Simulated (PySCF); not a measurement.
# What r²SCAN and MP2 cost for C3H5AlF

C3H5AlF (SMILES C#[C][AlH2-][CH2]F) has 10 atoms, and is taken here with a charge of −1 and with spin multiplicity 1. A run at the MP2/pcseg-1 level (99 basis functions) took 25 s in PySCF, on 1 thread of an Intel Xeon at 2.7 GHz. Every run below took under a minute.

Neighbour distances include: Al–C 2.00 to 2.07 Å, C–F 1.42 Å, C–C 1.21 Å, Al–H 1.60 to 1.61 Å. Single points with forces, computed with PySCF 2.14.0. Each one ran with 1 thread of an Intel Xeon at 2.7 GHz.
- r²SCAN (3-21G, 59 functions): 34 s; energy −456.87372 hartree, HOMO–LUMO gap 5.49 eV
- HF (3-21G, 59 functions): 2.0 s; energy −455.32017 hartree, HOMO–LUMO gap 13.75 eV
- B3LYP (3-21G, 59 functions): 18 s; energy −457.05934 hartree, HOMO–LUMO gap 6.81 eV
- PBE0 (cc-pVDZ, 99 functions): 46 s; energy −459.20862 hartree, HOMO–LUMO gap 7.23 eV
- MP2 (pcseg-1, 99 functions; 9 frozen orbitals): 25 s; energy −458.39859 hartree, correlation energy −0.64633 hartree

At the same numerical settings on the same kind of machine, B3LYP/3-21G took about 0.54 times as long as r²SCAN/3-21G. A ratio under one can come from fewer iterations or a quieter host. No ratio to r²SCAN/3-21G is drawn for PBE0/cc-pVDZ or MP2/pcseg-1, since the runs differ in settings.

The MP2/pcseg-1 run was launched with `OMP_NUM_THREADS=1 python calc.py`.

Each time is the wall time of a single run on a shared host, where other jobs can slow it. Results belong to these settings; their convergence is not shown here.
